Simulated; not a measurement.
# CAlOSi: results and run times by method

CAlOSi (SMILES [Al][O]C#[Si]) has 4 atoms, and is taken here as neutral and with spin multiplicity 2. A run at the MP2/def2-TZVPP level (146 basis functions) finished in 20 s, on 1 thread of an Arm Neoverse V1. Every run below took under a minute.

Neighbour distances: Al–O 1.78 Å, Si–C 1.71 Å, C–O 1.27 Å. Single points, run with an electronic-structure code. Settings: unrestricted. Each run used 1 thread of an Arm Neoverse V1.

| Method | Basis | Energy (hartree) | Correlation energy (hartree) | Dipole (D) | Wall time | Notes |
| --- | --- | --- | --- | --- | --- | --- |
| PBE0 | def2-TZVPD (163 functions) | −644.86192 | – | 3.25 | 39 s | also forces |
| MP2 | def2-TZVPP (146 functions) | −644.05737 | −0.49086 | – | 20 s | 12 frozen orbitals |
| CCSD(T) | def2-SVP (64 functions) | −643.69970 | −0.45539 | – | 6.0 s | 12 frozen orbitals |

No ratio to PBE0/def2-TZVPD is drawn for MP2/def2-TZVPP or CCSD(T)/def2-SVP, since the runs differ in settings. ⟨S²⟩ of the unrestricted determinant reaches 1.11, against 0.75 for a pure spin state. The T1 diagnostic reaches 0.059, so coupled cluster is less dependable here than usual.

Another geometry was used too. Neighbour distances: Al–O 1.65 Å, Si–C 1.73 Å, C–O 1.32 Å. Single point, run with an electronic-structure code. Settings: def2-SVP (64 functions); unrestricted; no search from other starts. r²SCAN-D4 took 4.8 s on 1 thread of an Arm Neoverse V1. Result: energy −644.77355 hartree.

The MP2/def2-TZVPP run was launched with `dft run input.yaml --threads 1 --pin off --max-ram 2610MiB --events-out events.jsonl --progress --plain --runs-dir runs`.

Each time is the wall time of a single run on a shared host, where other jobs can slow it. The times of the program are those of a development build of December 2026. Unless noted, its times include a search for a lower state from other starts. The results hold for the settings shown, and need not be converged.
